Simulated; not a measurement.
# How long does PBE0 take for ZnInSiH4?

ZnInSiH4 (SMILES [SiH3][In+][ZnH]) has 7 atoms, and is taken here with a charge of +1 and with spin multiplicity 3, which need not be its ground state. A run at the PBE0/def2-TZVPD level (186 basis functions) took 2.0 min, on 2 threads of an Intel Xeon 6975P-C (Granite Rapids). Every run below took under five minutes.

Neighbour distances: Zn–In 2.68 Å, In–Si 2.62 Å, Zn–H 1.54 Å, Si–H 1.49 Å. Single point, computed with an electronic-structure code. Settings: def2-TZVPD (186 functions); unrestricted; core potential. PBE0 took 2.0 min on 2 threads of an Intel Xeon 6975P-C (Granite Rapids). Result: energy −2260.71799 hartree.

Another geometry was used too. Neighbour distances: Zn–In 2.96 Å, In–Si 2.74 Å, Zn–H 1.59 Å, Si–H 1.48 Å. Single point, run with an electronic-structure code. Settings: def2-SVP (95 functions); unrestricted; no search from other starts; core potential. r²SCAN-D4 took 7.8 s on 2 threads of an Intel Xeon 6975P-C (Granite Rapids). Result: energy −2260.74522 hartree.

The PBE0/def2-TZVPD run was launched with `dft run input.yaml --threads 2 --pin off --max-ram 4350MiB --events-out events.jsonl --progress --plain --runs-dir runs`.

Times are wall-clock times, each measured once on a host shared with other jobs, which makes it rough. The times of the program are those of a development build of December 2026. Unless noted, its times include a search for a lower state from other starts. Results belong to these settings; their convergence is not shown here.
